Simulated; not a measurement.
# C4H8B2Si at 3 levels of theory: results, times and hardware

C4H8B2Si (SMILES BC1=CC=C[SiH]1B) has 15 atoms, and is taken here as neutral and with spin multiplicity 1. A run at the CCSD(T)/def2-SVP level (142 basis functions) finished in 15 s, on 2 threads of an Intel Xeon 6975P-C (Granite Rapids). Every run below took under a minute.

Neighbour distances include: Si–C 1.89 to 1.90 Å, B–Si 2.01 Å, C–C 1.36 to 1.46 Å, B–C 1.53 Å. Single points, computed with an electronic-structure code. Each one ran with 2 threads of an Intel Xeon 6975P-C (Granite Rapids).

| Method | Basis | Energy (hartree) | Correlation energy (hartree) | Wall time | Notes |
| --- | --- | --- | --- | --- | --- |
| MP2 | def2-TZVPP (340 functions) | −495.37471 | −0.94087 | 13 s | 11 frozen orbitals |
| CCSD(T) | def2-SVP (142 functions) | −494.98830 | −0.87992 | 15 s | 11 frozen orbitals |

No cost ratio is given, since the runs differ in settings.

Another geometry was used too. Neighbour distances include: Si–C 1.89 to 1.92 Å, B–Si 1.95 Å, C–C 1.34 to 1.44 Å, B–C 1.52 Å. Single point, computed with an electronic-structure code. Settings: def2-SVP (142 functions); no search from other starts. r²SCAN-D4 took 1.7 s on 2 threads of an Intel Xeon 6975P-C (Granite Rapids). Result: energy −495.92812 hartree, HOMO–LUMO gap 2.94 eV.

The CCSD(T)/def2-SVP run was launched with `dft run input.yaml --threads 2 --pin off --max-ram 5220MiB --events-out events.jsonl --progress --plain --runs-dir runs`.

Times are wall-clock times, each measured once on a host shared with other jobs, which makes it rough. The times of the program are those of a development build of December 2026. Unless noted, its times include a search for a lower state from other starts. Results belong to these settings; their convergence is not shown here.
